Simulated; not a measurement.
# What PBE and r²SCAN cost for MgTi3

The system is a crystal of composition MgTi3. A relaxation of cell and atoms at the r²SCAN level (4 atoms, 14×10×8 k mesh) needed 11 min, on 1 thread of an Arm Neoverse V2.

Starting cell: 4 atoms, space group Pmm2, edges of 2.857, 4.859 and 5.280 Å, angles of 90°, 18.32 Å³ per atom. Relaxations of cell and atoms, computed with an electronic-structure code. Settings: a 14×10×8 k mesh; no spin polarisation.

| Method | Basis | Relaxed volume (Å³/atom) | Gap (eV) | Wall time | Hardware |
| --- | --- | --- | --- | --- | --- |
| PBE | PAW, 420 eV | 18.38 | none | 2.1 min | 1 thread, Intel Xeon 6975P-C (Granite Rapids) |
| r²SCAN | PAW, 500 eV | 18.27 | none | 11 min | 1 thread, Arm Neoverse V2 |

No cost ratio is given, since the runs differ in hardware and settings.

The r²SCAN run was launched with `dft run input.yaml --threads 1 --pin off --max-ram 2560MiB --backend cpu --events-out ev --progress --plain --runs-dir out`.

Each time is the wall time of a single run on a shared host, where other jobs can slow it. The program was a development build of December 2026, and later builds may differ in speed. The results hold for the settings shown, and need not be converged.
